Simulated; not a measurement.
# HgAl2Te4 at 2 levels of theory: results, times and hardware

The system is a crystal of composition HgAl2Te4. A relaxation of cell and atoms at the r²SCAN+rVV10 level (7 atoms, 6×6×6 k mesh) needed 59 s, on 4 threads of an Intel Xeon 6975P-C (Granite Rapids). Every run below took under five minutes.

Starting cell: 7 atoms, space group I4/mmm, edges of 8.144 Å, angles of 140.4°, 140.4° and 57.3°, 31.14 Å³ per atom. Relaxation of cell and atoms, computed with an electronic-structure code. Settings: plane waves to 500 eV with PAW; a 6×6×6 k mesh; no spin polarisation. r²SCAN+rVV10 took 59 s on 4 threads of an Intel Xeon 6975P-C (Granite Rapids). Result: relaxed volume 31.85 Å³/atom, no gap.

Starting cell: 7 atoms, space group P1, edges of 8.039, 8.094 and 8.107 Å, angles of 140.8°, 140.1° and 58°, 30.14 Å³ per atom. Relaxation of cell and atoms, run with an electronic-structure code. Settings: plane waves to 420 eV with PAW; a 4×4×4 k mesh; no spin polarisation. PBEsol took 1.8 min on 4 threads of an Intel Xeon 6975P-C (Granite Rapids). Result: relaxed volume 29.15 Å³/atom, no gap.

The r²SCAN+rVV10 run was launched with `dft run input.yaml --threads 4 --pin off --max-ram 4608MiB --backend cpu --events-out ev --progress --plain --runs-dir out`.

Times are wall-clock times, each measured once on a host shared with other jobs, which makes it rough. The times of the program are those of a development build of December 2026. Results belong to these settings; their convergence is not shown here.
